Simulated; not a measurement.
# Timings for CH4FInSi: r²SCAN, CCSD(T) and more

CH4FInSi (SMILES F[SiH2][CH2][In]) has 8 atoms, and is taken here as neutral and with spin multiplicity 1. A run at the CCSD(T)/def2-SVP level (92 basis functions) finished in 11 s, on 1 thread of an Intel Xeon Platinum 8259CL (Cascade Lake).

Neighbour distances include: In–C 2.41 Å, Si–F 1.69 Å, Si–C 1.84 Å, Si–H 1.50 Å. Single points, computed with an electronic-structure code. Settings: core potential. Each run used 1 thread of an Intel Xeon Platinum 8259CL (Cascade Lake).

| Method | Basis | Energy (hartree) | Correlation energy (hartree) | HOMO–LUMO gap (eV) | Dipole (D) | Wall time | Notes |
| --- | --- | --- | --- | --- | --- | --- | --- |
| PBE0 | def2-TZVPD (212 functions) | −619.85399 | – | 4.06 | 1.97 | 15 s | also forces |
| MP2 | def2-TZVPP (210 functions) | −618.74365 | −0.82265 | – | – | 11 s | 11 frozen orbitals |
| CCSD(T) | def2-SVP (92 functions) | −618.19049 | −0.55101 | – | – | 11 s | 11 frozen orbitals |

No ratio to PBE0/def2-TZVPD is drawn for MP2/def2-TZVPP or CCSD(T)/def2-SVP, since the runs differ in settings.

Another geometry was used too. Neighbour distances include: In–C 2.35 Å, Si–F 1.63 Å, Si–C 1.87 Å, Si–H 1.47 Å. Single point, run with an electronic-structure code. Settings: def2-SVP (92 functions); no search from other starts; core potential. r²SCAN-D4 took 2.9 s on 1 thread of an Intel Xeon Platinum 8259CL (Cascade Lake). Result: energy −619.81114 hartree, HOMO–LUMO gap 2.90 eV.

The CCSD(T)/def2-SVP run was launched with `dft run input.yaml --threads 1 --pin off --max-ram 2610MiB --events-out events.jsonl --progress --plain --runs-dir runs`.

Times are wall-clock times, each measured once on a shared host, where other jobs can slow it. The times of the program are those of a development build of December 2026. Unless noted, its times include a search for a lower state from other starts. The results hold for the settings shown, and need not be converged.
